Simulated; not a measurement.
# What PBE and CCSD(T) cost for Rb3H3

Rb3H3 has 6 atoms, and is taken here with a charge of −1 and with spin multiplicity 2. A run at the CCSD(T)/def2-TZVPD level (126 basis functions) finished in 51 s, on 4 threads of an Arm Neoverse V2, building on an earlier run. Every run below took under a minute.

Neighbour distances: Rb–Rb 3.71 to 4.91 Å, Rb–H 2.66 Å. No bond of normal length joins Rb3H, H and H, which come within 3.20 Å. Single points, run with an electronic-structure code. Settings: unrestricted; no search from other starts. Each run used 4 threads of an Arm Neoverse V2.

| Method | Basis | Energy (hartree) | Correlation energy (hartree) | Wall time | Notes |
| --- | --- | --- | --- | --- | --- |
| LDA | def2-TZVPD (126 functions) | −73.70190 | – | 1.5 s | core potential; started from an earlier run |
| PBE-D4 | def2-TZVPD (126 functions) | −74.04202 | – | 3.4 s | core potential; started from an earlier run |
| r²SCAN-D4 | def2-TZVPD (126 functions) | −74.07524 | – | 6.0 s | core potential; started from an earlier run |
| HF | STO-3G (69 functions) | −8724.11034 | – | 0.50 s |  |
| B3LYP-D4 | def2-TZVPD (126 functions) | −74.12425 | – | 3.5 s | core potential; started from an earlier run |
| r²SCANh-D4 | def2-TZVPD (126 functions) | −74.05781 | – | 6.5 s | core potential; started from an earlier run |
| ωB97M-V | def2-TZVPD (126 functions) | −73.83765 | – | 15 s | core potential; started from an earlier run |
| RPA@PBE | def2-TZVPD (126 functions) | −73.58207 | −0.52497 | 4.3 s | no frozen orbitals; core potential; started from an earlier run |
| CCSD(T) | def2-TZVPD (126 functions) | −73.40291 | −0.32346 | 51 s | no frozen orbitals; core potential; started from an earlier run |

No ratio to PBE-D4/def2-TZVPD is drawn for the higher levels, because of different settings or a start from an earlier run. The highest filled level lies above zero in at least one run, where the extra charge is then held only by the finite basis.

The CCSD(T)/def2-TZVPD run was launched with `dft run in.yaml --threads 4 --pin off --events-out ev --progress --plain --max-ram 3916MiB`.

Each time is the wall time of a single run on a shared host, where other jobs can slow it. The times of the program are those of a development build of December 2026. Results belong to these settings; their convergence is not shown here.
